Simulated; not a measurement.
# Timings for C4H11FSi: r²SCAN, CCSD(T) and more

C4H11FSi (SMILES CC[Si](C)(C)F) has 17 atoms, and is taken here as neutral and with spin multiplicity 1. A run at the CCSD(T)/def2-SVP level (143 basis functions) needed 49 s, on 2 threads of an Arm Neoverse V1. Every run below took under a minute.

Neighbour distances: Si–F 1.63 Å, Si–C 1.88 to 1.89 Å, C–C 1.54 Å, C–H 1.10 Å. Single points, run with an electronic-structure code. Each one ran with 2 threads of an Arm Neoverse V1.
- PBE0 (def2-SVPD, 215 functions; also forces): 11 s; energy −547.80053 hartree, HOMO–LUMO gap 8.64 eV, dipole 2.00 D
- MP2 (def2-TZVPP, 351 functions; 10 frozen orbitals): 16 s; energy −547.55649 hartree, correlation energy −1.08444 hartree
- CCSD(T) (def2-SVP, 143 functions; 10 frozen orbitals): 49 s; energy −547.02208 hartree, correlation energy −0.95959 hartree

No ratio to PBE0/def2-SVPD is drawn for MP2/def2-TZVPP or CCSD(T)/def2-SVP, since the runs differ in settings.

Another geometry was used too. Neighbour distances: Si–F 1.63 Å, Si–C 1.90 Å, C–C 1.53 Å, C–H 1.09 Å. Single point, run with an electronic-structure code. Settings: def2-SVP (143 functions); no search from other starts. r²SCAN-D4 took 3.3 s on 2 threads of an Arm Neoverse V1. Result: energy −548.02333 hartree.

The CCSD(T)/def2-SVP run was launched with `dft run input.yaml --threads 2 --pin off --max-ram 4350MiB --events-out events.jsonl --progress --plain --runs-dir runs`.

Times are wall-clock times, each measured once on a host shared with other jobs, which makes it rough. The times of the program are those of a development build of December 2026. Unless noted, its times include a search for a lower state from other starts. Results belong to these settings; their convergence is not shown here.
